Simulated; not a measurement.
# Ti2Se2 at 3 levels of theory: results, times and hardware

Ti2Se2 has 4 atoms, and is taken here as neutral and with spin multiplicity 3, which need not be its ground state. A run at the PBE0-D4/def2-TZVP level (186 basis functions) needed 39 s, on 4 threads of an Arm Neoverse V1.

Neighbour distances: Ti–Se 2.38 Å, Ti–Ti 2.38 Å. Single points, computed with an electronic-structure code. Settings: def2-TZVP (186 functions); unrestricted; no search from other starts. Each one ran with 4 threads of an Arm Neoverse V1.

| Method | Energy (hartree) | Wall time | Notes |
| --- | --- | --- | --- |
| PBE-D4 | −6500.99234 | 24 s | started from an earlier run |
| r²SCAN-D4 | −6502.05307 | 62 s | started from an earlier run |
| PBE0-D4 | −6501.15218 | 39 s |  |

No ratio to PBE-D4 is drawn for r²SCAN-D4 or PBE0-D4, because of different settings or a start from an earlier run. ⟨S²⟩ of the unrestricted determinant reaches 2.41, against 2.00 for a pure spin state.

The PBE0-D4 run was launched with `dft run in.yaml --threads 4 --pin off --events-out ev --progress --plain --max-ram 4787MiB`.

Times are wall-clock times, each measured once on a shared host, where other jobs can slow it. The program was a development build of December 2026, and later builds may differ in speed. The results hold for the settings shown, and need not be converged.
